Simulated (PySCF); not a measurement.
# What revPBE and PBE0 cost for C5H7B2NO3

C5H7B2NO3 (SMILES COc1cnbcc1B(O)O) has 18 atoms, and is taken here as neutral and with spin multiplicity 1. A run at the PBE0/def2-SVP level (189 basis functions) took 10 s in PySCF, on 1 thread of an AMD EPYC 9R45 (Zen 5). Every run below took under a minute.

Neighbour distances include: C–O 1.39 to 1.41 Å, C–N 1.33 Å, B–O 1.35 Å, C–C 1.39 to 1.42 Å. Single points, computed with PySCF 2.14.0 (with in-house routines). Settings: density fitting. Hardware for each run: 1 thread of an AMD EPYC 9R45 (Zen 5).

| Method | Basis | Energy (hartree) | HOMO–LUMO gap (eV) | Dipole (D) | Wall time |
| --- | --- | --- | --- | --- | --- |
| revPBE | pcseg-1 (189 functions) | −524.68524 | 2.62 | 2.03 | 24 s |
| PBE0 | def2-SVP (189 functions) | −523.96274 | 4.56 | 1.80 | 10 s |

No ratio is drawn from the two times, since the runs differ in settings.

Times are wall-clock times, each measured once on a shared host, where other jobs can slow it. Results belong to these settings; their convergence is not shown here.
